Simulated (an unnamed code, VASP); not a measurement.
# What r²SCAN cost for Rb2Ag

The system is a crystal of composition Rb2Ag. A relaxation of cell and atoms at the r²SCAN level (3 atoms, 4×4×4 k mesh) finished in 36 s in the unnamed code, on 1 thread of an Arm Neoverse V1.

Starting cell: 3 atoms, space group Fm-3m, edges of 5.201 Å, angles of 60°, 33.16 Å³ per atom. Relaxation of cell and atoms, run with the unnamed code. Settings: plane waves to 500 eV with PAW; a 4×4×4 k mesh; no spin polarisation. r²SCAN took 36 s on 1 thread of an Arm Neoverse V1. Result: relaxed volume 53.95 Å³/atom, no gap.

Starting cell: 3 atoms, space group Fm-3m, edges of 6.410 Å, angles of 60°, 62.09 Å³ per atom. Relaxation of cell and atoms, computed with VASP 6.6.1. Settings: plane waves to 500 eV with PAW (Ag, Rb_sv); a 7×7×7 k mesh; no spin polarisation; PBE. Result: relaxed volume 56.43 Å³/atom, no gap.

The r²SCAN run was launched with `dft run input.yaml --threads 1 --pin off --max-ram 2560MiB --backend cpu --events-out ev --progress --plain --runs-dir out`.

Each time is the wall time of a single run on a shared host, where other jobs can slow it. The times of the unnamed code are those of a development build of December 2026. Results belong to these settings; their convergence is not shown here.
